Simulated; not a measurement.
# Cs2Pd3Se4 at 2 levels of theory: results, times and hardware

The system is a crystal of composition Cs2Pd3Se4. A relaxation of cell and atoms at the r²SCAN+rVV10 level (9 atoms, 6×6×2 k mesh) finished in 2.2 min, on 4 threads of an Arm Neoverse V1. Every run below took under five minutes.

Starting cell: 9 atoms, space group P-4m2, edges of 4.404, 4.404 and 12.473 Å, angles of 90°, 26.88 Å³ per atom. Relaxation of cell and atoms, computed with an electronic-structure code. Further output: fields on a grid. Settings: plane waves to 500 eV with PAW; a 6×6×2 k mesh; no spin polarisation. r²SCAN+rVV10 took 2.2 min on 4 threads of an Arm Neoverse V1. Result: relaxed volume 27.45 Å³/atom, no gap.

Starting cell: 9 atoms, space group P-4m2, edges of 4.856, 4.856 and 11.309 Å, angles of 90°, 29.63 Å³ per atom. Relaxation of cell and atoms, computed with an electronic-structure code. Settings: plane waves to 420 eV with PAW; a 4×4×2 k mesh; no spin polarisation. PBEsol took 66 s on 4 threads of an Arm Neoverse V1. Result: relaxed volume 26.88 Å³/atom, no gap.

The r²SCAN+rVV10 run was launched with `dft run input.yaml --threads 4 --pin off --max-ram 4608MiB --backend cpu --events-out ev --progress --plain --runs-dir out`.

Times are wall-clock times, each measured once on a shared host, where other jobs can slow it. The times of the program are those of a development build of December 2026. Results belong to these settings; their convergence is not shown here.
